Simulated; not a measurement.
The cost of calculations on C3H6BNO

C3H6BNO (SMILES BC(=C=N)OC) has 12 atoms, and is taken here as neutral and with spin multiplicity 1. A run at the CCSD(T)/def2-TZVPP level (270 basis functions) took 3.4 min, on 4 threads of an Arm Neoverse V2. Every run below took under five minutes.

Neighbour distances include: C–O 1.37 to 1.41 Å, C–N 1.21 Å, C–C 1.34 Å, B–C 1.51 Å. Single points, computed with an electronic-structure code. Each run used 4 threads of an Arm Neoverse V2.

Method        Basis                       Energy (hartree)  Correlation energy (hartree)  HOMO–LUMO gap (eV)  Dipole (D)  Wall time  Notes
LDA           def2-TZVPP (270 functions)  −270.42272        –                             2.93                –           1.2 s
revPBE-D4     def2-TZVPP (270 functions)  −272.73035        –                             3.03                –           1.9 s
B97M-V        def2-TZVPP (270 functions)  −272.76276        –                             3.49                –           8.5 s
r²SCAN-D4     def2-TZVPP (270 functions)  −272.62556        –                             3.43                2.85        4.3 s      also forces
CAM-B3LYP-D4  def2-TZVPP (270 functions)  −272.65241        –                             7.31                –           2.9 s
HSE06-D4      def2-TZVPP (270 functions)  −272.44466        –                             4.24                –           2.8 s
PBE0-D4       def2-TZVPP (270 functions)  −272.45967        –                             5.01                –           2.5 s
PBE-QIDH      def2-TZVPP (270 functions)  −272.40381        –                             –                   –           5.5 s      6 frozen orbitals
MP2           def2-QZVPP (522 functions)  −272.20978        −1.08276                      –                   –           24 s       6 frozen orbitals
RPA@PBE       def2-TZVPP (270 functions)  −272.68827        −1.64324                      –                   –           6.0 s      6 frozen orbitals
CCSD(T)       def2-TZVPP (270 functions)  −272.21029        −1.09554                      –                   –           3.4 min    6 frozen orbitals

On like hardware and at like settings, PBE-QIDH/def2-TZVPP took about 4.6 times as long as LDA/def2-TZVPP, RPA@PBE/def2-TZVPP about 5.0 times and CCSD(T)/def2-TZVPP about 170 times. No ratio to LDA/def2-TZVPP is drawn for r²SCAN-D4/def2-TZVPP or MP2/def2-QZVPP, since the runs differ in settings.

The CCSD(T)/def2-TZVPP run was launched with:
    dft run in.yaml --threads 4 --pin off --events-out ev --progress --plain --max-ram 10444MiB

Times are wall-clock times, each measured once on a host shared with other jobs, which makes it rough. The program was a development build of December 2026, and later builds may differ in speed. Unless noted, its times include a search for a lower state from other starts. The results hold for the settings shown, and need not be converged.
